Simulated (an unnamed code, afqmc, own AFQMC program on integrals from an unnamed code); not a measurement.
# How long does CCSD(T) take for C4H6F2?

C4H6F2 has 12 atoms, and is taken here with a charge of +1 and with spin multiplicity 2. A run at the CCSD(T)/def2-TZVPP level (270 basis functions) took 40 s in the unnamed code, on one NVIDIA H100 GPU and 1 thread of an AMD EPYC 7R13 (Zen 3).

Neighbour distances: C–F 1.35 to 1.36 Å, C–C 1.53 to 1.55 Å, C–H 1.10 Å. The geometry need not be a minimum. Single points, computed with the unnamed code. Settings: unrestricted. Hardware for each run: one NVIDIA H100 GPU and 1 thread of an AMD EPYC 7R13 (Zen 3).

| Method | Basis | Energy (hartree) | Correlation energy (hartree) | Wall time | Notes |
| --- | --- | --- | --- | --- | --- |
| PBE | def2-TZVP (222 functions) | −355.06025 | – | 8.5 s |  |
| r²SCAN | def2-TZVP (222 functions) | −355.27595 | – | 7.0 s |  |
| B3LYP | def2-TZVP (222 functions) | −355.44415 | – | 4.7 s |  |
| PBE0 | def2-TZVP (222 functions) | −355.06671 | – | 4.7 s |  |
| ωB97M-V | def2-TZVP (222 functions) | −355.31509 | – | 7.5 s |  |
| B2PLYP | def2-TZVP (222 functions) | −355.18084 | – | 7.0 s | 6 frozen orbitals |
| MP2 | def2-QZVPP (522 functions) | −354.81114 | −1.23325 | 20 s | 6 frozen orbitals |
| CCSD(T) | def2-TZVPP (270 functions) | −354.78917 | −1.22669 | 40 s | 6 frozen orbitals |

No ratio to PBE/def2-TZVP is drawn for the higher levels, because of different settings or searches for a lower state.

The geometry is the same as above. Single point, run with afqmc (an in-house AFQMC program). Settings: def2-SVP (114 functions); unrestricted; 35 correlated electrons; integrals made beforehand. AFQMC/CISD (phaseless, with the CISD trial state; statistical error 0.56 millihartree) result: energy −354.11922 hartree.

The CCSD(T)/def2-TZVPP run was launched with `dft run in.yaml --threads 1 --pin off --events-out ev --progress --plain --max-ram 24576MiB --backend cuda --devices 0, --max-vram 18GiB`.

Each time is the wall time of a single run on a host shared with other jobs, which makes it rough. Other jobs may have used the GPU too. The times of the unnamed code are those of a development build of December 2026. Unless noted, its times include a search for a lower state from other starts. The results hold for the settings shown, and need not be converged.
